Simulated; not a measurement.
# C2H8Be2 at 3 levels of theory: results, times and hardware

C2H8Be2 has 12 atoms, and is taken here as neutral and with spin multiplicity 3, which need not be its ground state. A run at the PBE0-D4/def2-TZVP level (148 basis functions) took 3.0 s, on 4 threads of an Intel Xeon 6975P-C (Granite Rapids). Every run below took under ten seconds.

Neighbour distances: Be–C 1.83 Å, Be–Be 1.99 Å, C–H 1.09 to 1.10 Å, Be–H 1.35 Å. Single points, computed with an electronic-structure code. Settings: def2-TZVP (148 functions); unrestricted; no search from other starts. Hardware for each run: 4 threads of an Intel Xeon 6975P-C (Granite Rapids).
- PBE-D4 (started from an earlier run): 1.2 s; energy −110.17157 hartree
- r²SCAN-D4 (started from an earlier run): 1.9 s; energy −110.27535 hartree
- PBE0-D4: 3.0 s; energy −110.18540 hartree

No ratio to PBE-D4 is drawn for r²SCAN-D4 or PBE0-D4, because of different settings or a start from an earlier run.

The PBE0-D4 run was launched with `dft run in.yaml --threads 4 --pin off --events-out ev --progress --plain --max-ram 3916MiB`.

Each time is the wall time of a single run on a host shared with other jobs, which makes it rough. The program was a development build of December 2026, and later builds may differ in speed. The results hold for the settings shown, and need not be converged.
